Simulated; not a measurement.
# What r²SCAN and PBE0 cost for C4H4N2SSi

C4H4N2SSi (SMILES N#C[SiH2]c1nccs1) has 12 atoms, and is taken here as neutral and with spin multiplicity 3, which need not be its ground state. A run at the PBE0/def2-SVPD level (203 basis functions) finished in 12 s, on 4 threads of an Arm Neoverse V1. Every run below took under a minute.

Neighbour distances include: C–S 1.72 to 1.77 Å, Si–C 1.87 to 1.88 Å, C–N 1.17 to 1.37 Å, C–C 1.38 Å. Single point, computed with an electronic-structure code. Settings: def2-SVPD (203 functions); unrestricted. PBE0 took 12 s on 4 threads of an Arm Neoverse V1. Result: energy −950.90857 hartree.

Another geometry was used too. Neighbour distances include: C–S 1.71 to 1.76 Å, Si–C 1.87 to 1.88 Å, C–N 1.15 to 1.35 Å, C–C 1.36 Å. Single point, computed with an electronic-structure code. Settings: def2-SVP (140 functions); unrestricted; no search from other starts. r²SCAN-D4 took 4.5 s on 4 threads of an Arm Neoverse V1. Result: energy −951.25231 hartree.

The PBE0/def2-SVPD run was launched with `dft run input.yaml --threads 4 --pin off --max-ram 7830MiB --events-out events.jsonl --progress --plain --runs-dir runs`.

Times are wall-clock times, each measured once on a shared host, where other jobs can slow it. The times of the program are those of a development build of December 2026. Unless noted, its times include a search for a lower state from other starts. The results hold for the settings shown, and need not be converged.
